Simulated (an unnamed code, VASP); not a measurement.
Mo3Sn: results and run times by method

The system is a crystal of composition Mo3Sn.

Cell: 8 atoms, space group Pm-3n, edges of 5.118 Å, angles of 90°, 16.76 Å³ per atom. Single points with forces and stress, run with the unnamed code. Settings: no spin polarisation.

Method  Basis        k mesh  Gap (eV)  Pressure (GPa)  Wall time  Hardware                                               Notes
PBE     PAW, 420 eV  4×4×4   none      0.5             3.7 s      1 thread, Intel Xeon Platinum 8488C (Sapphire Rapids)
r²SCAN  PAW, 500 eV  8×8×8   none      −3.2            3.2 min    1 thread, Arm Neoverse V2                              also bands on a path, DOS, Bader charges, populations and fields on a grid

No ratio is drawn from the two times, since the runs differ in hardware and settings.

Another cell: 8 atoms, space group Pm-3n, edges of 5.172 Å, angles of 90°, 17.30 Å³ per atom. Single point, computed with VASP 6.6.1. Settings: plane waves to 400 eV with PAW (Mo_sv, Sn_d); a 2×2×2 k mesh; no spin polarisation. PBE0 result: no gap, pressure −11.9 GPa.

Each step of the PBE0 run was launched with:
    mpirun -np 1 vasp_std > vasp.out

Times are wall-clock times, each measured once on a shared host, where other jobs can slow it. The times of the unnamed code are those of a development build of December 2026. The 2×2×2 mesh is coarse, and a denser one would cost more. Results belong to these settings; their convergence is not shown here.
